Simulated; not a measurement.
# C4H5: results and run times by method

C4H5 (SMILES [CH+]=CC=C) has 9 atoms, and is taken here with a charge of +1 and with spin multiplicity 1. A geometry optimisation at the PBE0-D4/6-31G* level (70 basis functions) needed 51 s, on 1 thread of an Arm Neoverse V1. Every run below took under a minute.

Neighbour distances: C–C 1.25 to 1.45 Å, C–H 1.07 to 1.11 Å. Single points, run with an electronic-structure code. Each one ran with 2 threads of an Intel Xeon at 2.7 GHz.

| Method | Basis | Energy (hartree) | Wall time | Notes |
| --- | --- | --- | --- | --- |
| r²SCAN-D4 | def2-SVP (81 functions) | −154.77907 | 1.2 s | no search from other starts |
| HF | STO-3G (25 functions) | −152.12145 | 0.20 s |  |

No ratio is drawn from the two times, since the runs differ in settings.

Neighbour distances at the start: C–C 1.20 to 1.43 Å, C–H 1.05 to 1.12 Å. Geometry optimisation, run with an electronic-structure code. Settings: 6-31G* (70 functions). PBE0-D4 took 51 s on 1 thread of an Arm Neoverse V1. Result: energy −154.85765 hartree.

The PBE0-D4/6-31G* run was launched with `dft run input.yaml --threads 1 --pin off --max-ram 2048MiB --backend cpu --events-out ev --progress --plain --runs-dir out`.

Times are wall-clock times, each measured once on a host shared with other jobs, which makes it rough. The times of the program are those of a development build of December 2026. Unless noted, its times include a search for a lower state from other starts. The results hold for the settings shown, and need not be converged.
